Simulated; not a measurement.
What PBE and CCSD(T) cost for PbH2O2

PbH2O2 has 5 atoms, and is taken here as neutral and with spin multiplicity 1. A run at the CCSD(T)/def2-TZVPP level (140 basis functions) needed 14 s, on 4 threads of an Arm Neoverse V1, building on an earlier run.

Neighbour distances: Pb–O 2.19 to 2.40 Å, O–O 1.46 Å, Pb–H 1.85 Å, O–H 0.97 Å. Single points, run with an electronic-structure code. Settings: no search from other starts; core potential; started from an earlier run. Each run used 4 threads of an Arm Neoverse V1.

Method      Basis                       Energy (hartree)  Correlation energy (hartree)  HOMO–LUMO gap (eV)  Dipole (D)  Wall time  Notes
PBE-D4      def2-TZVP (124 functions)   −344.37409        –                             2.39                3.13        0.80 s     also forces
r²SCAN-D4   def2-TZVP (124 functions)   −344.50593        –                             2.88                –           1.4 s
BHLYP-D4    def2-TZVP (124 functions)   −344.28234        –                             6.18                –           0.90 s
PBE0-D4     def2-TZVP (124 functions)   −344.32532        –                             4.42                –           0.80 s
r²SCANh-D4  def2-TZVP (124 functions)   −344.46766        –                             3.64                –           1.6 s
CCSD(T)     def2-TZVPP (140 functions)  −343.56402        −0.89853                      –                   –           14 s       6 frozen orbitals

No ratio to PBE-D4/def2-TZVP is drawn for the higher levels, since the runs differ in settings.

The CCSD(T)/def2-TZVPP run was launched with:
    dft run in.yaml --threads 4 --pin off --events-out ev --progress --plain --max-ram 3916MiB

Each time is the wall time of a single run on a host shared with other jobs, which makes it rough. The program was a development build of December 2026, and later builds may differ in speed. The results hold for the settings shown, and need not be converged.
